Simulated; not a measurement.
# C6H3ClN2: results and run times by method

C6H3ClN2 (SMILES C#Cc1nccc(Cl)n1) has 12 atoms, and is taken here as neutral and with spin multiplicity 1. A run at the CCSD(T)/def2-SVP level (145 basis functions) finished in 83 s, on 2 threads of an Arm Neoverse V1. Every run below took under five minutes.

Neighbour distances: C–Cl 1.75 Å, C–N 1.32 to 1.35 Å, C–C 1.22 to 1.44 Å, C–H 1.08 to 1.10 Å. Single points, run with an electronic-structure code. Each one ran with 2 threads of an Arm Neoverse V1.
- MP2 (def2-TZVPP, 332 functions; 13 frozen orbitals): 27 s; energy −798.89652 hartree, correlation energy −1.49214 hartree
- CCSD(T) (def2-SVP, 145 functions; 13 frozen orbitals): 83 s; energy −798.16671 hartree, correlation energy −1.30091 hartree

No ratio is drawn from the two times, since the runs differ in settings.

Another geometry was used too. Neighbour distances: C–Cl 1.72 Å, C–N 1.31 to 1.33 Å, C–C 1.20 to 1.42 Å, C–H 1.05 to 1.08 Å. Single point, run with an electronic-structure code. Settings: def2-SVP (145 functions); no search from other starts. r²SCAN-D4 took 4.5 s on 2 threads of an Arm Neoverse V1. Result: energy −799.45016 hartree, HOMO–LUMO gap 3.86 eV.

The CCSD(T)/def2-SVP run was launched with `dft run input.yaml --threads 2 --pin off --max-ram 5220MiB --events-out events.jsonl --progress --plain --runs-dir runs`.

Each time is the wall time of a single run on a shared host, where other jobs can slow it. The program was a development build of December 2026, and later builds may differ in speed. Unless noted, its times include a search for a lower state from other starts. The results hold for the settings shown, and need not be converged.
